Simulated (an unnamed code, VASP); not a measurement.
# Timings for Mg31S32: HSE06

The system is a supercell of composition Mg31S32 with a charge of +1 per cell. A run at the HSE06 level (63 atoms, 1×1×1 shifted k mesh) finished in 50 s in the unnamed code, on one NVIDIA GB200 GPU and 8 threads of an Arm Neoverse V2.

Cell: 63 atoms, edges of 10.364 Å, angles of 90°, 17.67 Å³ per atom. Single point with forces, populations and analysis of states, computed with the unnamed code. Settings: plane waves to 420 eV with PAW; a 1×1×1 shifted k mesh; spin-polarised; symmetry off. HSE06 took 50 s on one NVIDIA GB200 GPU and 8 threads of an Arm Neoverse V2. Result: largest force 0.206 eV/Å.

At one k point in this cell, the results of HSE06 may be off.

The cell is the same as above. Single point with forces, stress and populations, computed with VASP 6.6.1. Settings: plane waves to 400 eV with PAW (Mg, S); a 1×1×1 shifted k mesh; spin-polarised; symmetry off; PBEsol. Result: largest force 0.025 eV/Å.

A busy host probably lengthened the run of PBEsol.

The HSE06 run was launched with `dft run in.yaml --threads 8 --pin off --max-ram 118750MiB --runs-dir r --events-out ev --progress --plain --backend cuda --devices 0, --max-vram 170GiB`.

Times are wall-clock times, each measured once on a shared host, where other jobs can slow it. Other jobs may have used the GPU too. The times of the unnamed code are those of a development build of December 2026. With spin, its times can include a search for a lower state. Some runs may not have reached the lowest state. The results hold for the settings shown, and need not be converged.
